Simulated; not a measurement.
# How long does HSE06 take for Ga4Sb3P?

The system is a crystal of composition Ga4Sb3P. A run at the HSE06 level (8 atoms, 4×4×2 k mesh) took 2.3 min, on 4 threads of an Arm Neoverse V2. Every run below took under five minutes.

Cell: 8 atoms, space group P-4m2, edges of 4.220, 4.220 and 11.907 Å, angles of 90°, 26.51 Å³ per atom. Single points with forces, stress and bands on a path, computed with an electronic-structure code. Settings: no spin polarisation. Each run used 4 threads of an Arm Neoverse V2.

| Method | Basis | k mesh | Gap (eV) | Pressure (GPa) | Largest force (eV/Å) | Wall time | Notes |
| --- | --- | --- | --- | --- | --- | --- | --- |
| PBE | PAW, 420 eV | 6×6×2 | 0.06 | 2.1 | 0.071 | 17 s |  |
| r²SCAN | PAW, 500 eV | 6×6×2 | 0.44 | 0.0 | 0.002 | 17 s | also fields on a grid |
| HSE06 | PAW, 420 eV | 4×4×2 | 0.80 | 0.3 | 0.008 | 2.3 min | also fields on a grid |

No ratio to PBE is drawn for r²SCAN or HSE06, since the runs differ in settings.

Starting cell: 8 atoms, space group P-4m2, edges of 4.274, 4.274 and 12.061 Å, angles of 90°, 27.53 Å³ per atom. Relaxation of cell and atoms, run with an electronic-structure code. Further output: fields on a grid. Settings: plane waves to 500 eV with PAW; a 6×6×2 k mesh; no spin polarisation. r²SCAN took 66 s on 4 threads of an Arm Neoverse V2. Result: relaxed volume 26.51 Å³/atom, gap 0.44 eV.

The HSE06 run was launched with `dft run input.yaml --threads 4 --pin off --max-ram 6451MiB --backend cpu --events-out ev --progress --plain --runs-dir out`.

Times are wall-clock times, each measured once on a shared host, where other jobs can slow it. The times of the program are those of a development build of December 2026. Gaps are read on the k mesh, which can miss the band edges. The results hold for the settings shown, and need not be converged.
